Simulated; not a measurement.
# What PBE and CCSD(T) cost for C2H2NSi

C2H2NSi has 6 atoms, and is taken here as neutral and with spin multiplicity 2. A run at the CCSD(T)/def2-TZVPP level (163 basis functions) needed 73 s, on 2 threads of an Arm Neoverse V2. Every run below took under five minutes.

Neighbour distances include: Si–N 1.92 Å, Si–C 1.90 Å, C–N 1.33 to 1.66 Å, C–C 1.34 Å. Single points, computed with an electronic-structure code. Settings: def2-TZVPP (163 functions); unrestricted. Each one ran with 2 threads of an Arm Neoverse V2.
- PBE-D4: 2.7 s; energy −421.23430 hartree
- r²SCAN-D4: 5.5 s; energy −421.43351 hartree
- B3LYP-D4: 3.3 s; energy −421.55856 hartree
- PBE0-D4: 3.3 s; energy −421.25614 hartree
- ωB97M-V: 11 s; energy −421.46707 hartree
- CCSD(T) (8 frozen orbitals): 73 s; energy −420.80522 hartree, correlation energy −0.64585 hartree

No ratio to PBE-D4 is drawn for the higher levels, because of different settings or searches for a lower state. ⟨S²⟩ of the unrestricted determinant reaches 0.91, against 0.75 for a pure spin state.

The CCSD(T) run was launched with `dft run in.yaml --threads 2 --pin off --events-out ev --progress --plain --max-ram 4352MiB`.

Each time is the wall time of a single run on a host shared with other jobs, which makes it rough. The program was a development build of December 2026, and later builds may differ in speed. Unless noted, its times include a search for a lower state from other starts. The results hold for the settings shown, and need not be converged.
